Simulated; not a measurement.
# CHCl2Si2 at 3 levels of theory: results, times and hardware

CHCl2Si2 (SMILES Cl[Si]1(Cl)C=[Si]1) has 6 atoms, and is taken here as neutral and with spin multiplicity 2. A run at the CCSD(T)/def2-SVP level (91 basis functions) finished in 17 s, on 2 threads of an Arm Neoverse V2. Every run below took under a minute.

Neighbour distances: Si–Cl 2.07 Å, Si–Si 2.33 Å, Si–C 1.76 to 1.84 Å, C–H 1.10 Å. Single points, run with an electronic-structure code. Settings: unrestricted. Each one ran with 2 threads of an Arm Neoverse V2.

| Method | Basis | Energy (hartree) | Correlation energy (hartree) | Dipole (D) | Wall time | Notes |
| --- | --- | --- | --- | --- | --- | --- |
| PBE0 | def2-TZVPD (224 functions) | −1537.57535 | – | 1.50 | 19 s | also forces |
| MP2 | def2-TZVPP (213 functions) | −1536.11344 | −0.73516 | – | 26 s | 21 frozen orbitals |
| CCSD(T) | def2-SVP (91 functions) | −1535.43316 | −0.62506 | – | 17 s | 21 frozen orbitals |

No ratio to PBE0/def2-TZVPD is drawn for MP2/def2-TZVPP or CCSD(T)/def2-SVP, since the runs differ in settings.

The CCSD(T)/def2-SVP run was launched with `dft run input.yaml --threads 2 --pin off --max-ram 4350MiB --events-out events.jsonl --progress --plain --runs-dir runs`.

Each time is the wall time of a single run on a shared host, where other jobs can slow it. The program was a development build of December 2026, and later builds may differ in speed. Unless noted, its times include a search for a lower state from other starts. Results belong to these settings; their convergence is not shown here.
